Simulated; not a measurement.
# What r²SCAN and CCSD(T) cost for C7H4N2O

C7H4N2O (SMILES C#Cc1cncnc1C=O) has 14 atoms, and is taken here as neutral and with spin multiplicity 1. A run at the CCSD(T)/def2-SVP level (160 basis functions) finished in 3.2 min, on 2 threads of an Intel Xeon at 2.5 GHz (Skylake/Cascade Lake). Every run below took under five minutes.

Neighbour distances: C–O 1.21 Å, C–N 1.33 to 1.34 Å, C–C 1.22 to 1.50 Å, C–H 1.07 to 1.12 Å. Single points, run with an electronic-structure code. Each one ran with 2 threads of an Intel Xeon at 2.5 GHz (Skylake/Cascade Lake).
- MP2 (def2-TZVPP, 366 functions; 10 frozen orbitals): 74 s; energy −452.92825 hartree, correlation energy −1.68188 hartree
- CCSD(T) (def2-SVP, 160 functions; 10 frozen orbitals): 3.2 min; energy −452.20954 hartree, correlation energy −1.47518 hartree

No cost ratio is given, since the runs differ in settings.

Another geometry was used too. Neighbour distances: C–O 1.20 Å, C–N 1.31 to 1.33 Å, C–C 1.20 to 1.48 Å, C–H 1.05 to 1.11 Å. Single point, computed with an electronic-structure code. Settings: def2-SVP (160 functions); no search from other starts. r²SCAN-D4 took 7.8 s on 2 threads of an Intel Xeon at 2.5 GHz (Skylake/Cascade Lake). Result: energy −453.19805 hartree, HOMO–LUMO gap 2.57 eV.

The CCSD(T)/def2-SVP run was launched with `dft run input.yaml --threads 2 --pin off --max-ram 5220MiB --events-out events.jsonl --progress --plain --runs-dir runs`.

Each time is the wall time of a single run on a host shared with other jobs, which makes it rough. The program was a development build of December 2026, and later builds may differ in speed. Unless noted, its times include a search for a lower state from other starts. Results belong to these settings; their convergence is not shown here.
